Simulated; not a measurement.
C5H9BO: results and run times by method

C5H9BO (SMILES BC1(C=C)COC1) has 16 atoms, and is taken here as neutral and with spin multiplicity 1. A run at the r²SCAN-D4/def2-SVP level (143 basis functions) took 5.4 s, on 2 threads of an Intel Xeon at 2.5 GHz (Skylake/Cascade Lake). Every run below took under ten seconds.

Neighbour distances include: C–O 1.43 Å, C–C 1.33 to 1.54 Å, B–C 1.57 Å, C–H 1.08 to 1.10 Å. Single points, computed with an electronic-structure code. Each run used 2 threads of an Intel Xeon at 2.5 GHz (Skylake/Cascade Lake).

Method     Basis                     Energy (hartree)  HOMO–LUMO gap (eV)  Wall time  Notes
r²SCAN-D4  def2-SVP (143 functions)  −295.52240        3.60                5.4 s      no search from other starts
HF         STO-3G (44 functions)     −290.40369        –                   0.90 s

No cost ratio is given, since the runs differ in settings.

The r²SCAN-D4/def2-SVP run was launched with:
    dft run input.yaml --threads 2 --pin off --max-ram 5220MiB --events-out events.jsonl --progress --plain --runs-dir runs

Each time is the wall time of a single run on a shared host, where other jobs can slow it. The program was a development build of December 2026, and later builds may differ in speed. Unless noted, its times include a search for a lower state from other starts. Results belong to these settings; their convergence is not shown here.
